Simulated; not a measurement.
CuBSiHO: results and run times by method

CuBSiHO has 5 atoms, and is taken here with a charge of −1 and with spin multiplicity 3, which need not be its ground state. A run at the r²SCAN-D4/def2-SVPD level (109 basis functions) needed 4.5 s, on 2 threads of an Intel Xeon Platinum 8375C (Ice Lake). Every run below took under a minute.

Neighbour distances: Cu–B 2.07 Å, B–O 1.22 Å, Cu–H 1.57 Å. No bond of normal length joins CuBHO and Si, which come within 2.44 Å. Single points, computed with an electronic-structure code. Settings: unrestricted. Each one ran with 2 threads of an Intel Xeon Platinum 8375C (Ice Lake).

Method     Basis                      Energy (hartree)  Wall time  Notes
r²SCAN-D4  def2-SVPD (109 functions)  −2030.21631       4.5 s      no search from other starts
HF         STO-3G (38 functions)      −2004.75382       12 s

No cost ratio is given, since the runs differ in settings. ⟨S²⟩ of the unrestricted determinant reaches 4.09, against 2.00 for a pure spin state.

The r²SCAN-D4/def2-SVPD run was launched with:
    dft run input.yaml --threads 2 --pin off --max-ram 4350MiB --events-out events.jsonl --progress --plain --runs-dir runs

Each time is the wall time of a single run on a shared host, where other jobs can slow it. The program was a development build of December 2026, and later builds may differ in speed. Unless noted, its times include a search for a lower state from other starts. Results belong to these settings; their convergence is not shown here.
